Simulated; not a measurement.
How long does CCSD(T) take for SiNH5ClF?

SiNH5ClF has 9 atoms, and is taken here as neutral and with spin multiplicity 1. A run at the CCSD(T)/def2-TZVPP level (216 basis functions) took 48 s, on 4 threads of an Arm Neoverse V2. Every run below took under a minute.

Neighbour distances include: Si–Cl 2.26 Å, Si–F 1.66 Å, Si–N 1.94 Å, Si–H 1.47 Å. The geometry need not be a minimum. Single points, computed with an electronic-structure code. Hardware for each run: 4 threads of an Arm Neoverse V2.

Method     Basis                       Energy (hartree)  Correlation energy (hartree)  HOMO–LUMO gap (eV)  Wall time  Notes
BLYP-D4    def2-TZVPP (216 functions)  −907.46834        –                             –                   1.2 s
PBE-D4     def2-TZVPP (216 functions)  −906.99551        –                             –                   1.1 s
B97M-V     def2-TZVPP (216 functions)  −907.25789        –                             –                   4.7 s
r²SCAN-D4  def2-TZVPP (216 functions)  −907.37121        –                             –                   2.3 s
HF         STO-3G (33 functions)       −894.88410        –                             –                   0.10 s
B3LYP-D4   def2-TZVPP (216 functions)  −907.54877        –                             –                   1.6 s
PBE0-D4    def2-TZVPP (216 functions)  −907.06801        –                             7.33                1.7 s
ωB97M-V    def2-TZVPP (216 functions)  −907.40058        –                             –                   4.8 s
PBE-QIDH   def2-TZVPP (216 functions)  −906.88142        –                             –                   2.8 s      12 frozen orbitals
MP2        def2-QZVPP (404 functions)  −906.34272        −0.88188                      –                   9.5 s      12 frozen orbitals
RPA@PBE    def2-TZVPP (216 functions)  −906.68971        −1.31237                      –                   2.5 s      12 frozen orbitals
CCSD(T)    def2-TZVPP (216 functions)  −906.30892        −0.87795                      –                   48 s       12 frozen orbitals

On like hardware and at like settings, PBE-QIDH/def2-TZVPP took about 2.4 times as long as PBE-D4/def2-TZVPP, RPA@PBE/def2-TZVPP about 2.2 times and CCSD(T)/def2-TZVPP about 41 times. No ratio to PBE-D4/def2-TZVPP is drawn for MP2/def2-QZVPP, since the runs differ in settings.

The CCSD(T)/def2-TZVPP run was launched with:
    dft run in.yaml --threads 4 --pin off --events-out ev --progress --plain --max-ram 9574MiB

Each time is the wall time of a single run on a host shared with other jobs, which makes it rough. The program was a development build of December 2026, and later builds may differ in speed. Unless noted, its times include a search for a lower state from other starts. Results belong to these settings; their convergence is not shown here.
